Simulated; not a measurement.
The cost of calculations on SiO2

The system is a periodic cell of composition SiO2. A run at the r²SCAN level (72 atoms, 1×1×1 k mesh) took 27 s, on 7 threads of an Arm Neoverse V2. Every run below took under a minute.

Cell: 72 atoms, space group P1, edges of 9.902, 9.902 and 10.886 Å, angles of 90°, 90° and 120°, 12.84 Å³ per atom. Single points with forces, populations and analysis of states, run with an electronic-structure code. Settings: a 1×1×1 k mesh; no spin polarisation. Hardware for each run: 7 threads of an Arm Neoverse V2.

Method  Basis        Gap (eV)  Largest force (eV/Å)  Wall time
PBE     PAW, 420 eV  1.17      82.277                14 s
r²SCAN  PAW, 500 eV  1.74      83.111                27 s

No cost ratio is given, since the runs differ in settings. The forces show that the atoms are well away from equilibrium.

The r²SCAN run was launched with:
    dft run in.yaml --threads 7 --pin off --max-ram 26600MiB --runs-dir r --events-out ev --progress --plain

Times are wall-clock times, each measured once on a shared host, where other jobs can slow it. The times of the program are those of a development build of December 2026. Gaps are read on the k mesh, which can miss the band edges. The 1×1×1 mesh is coarse, and a denser one would cost more. Results belong to these settings; their convergence is not shown here.
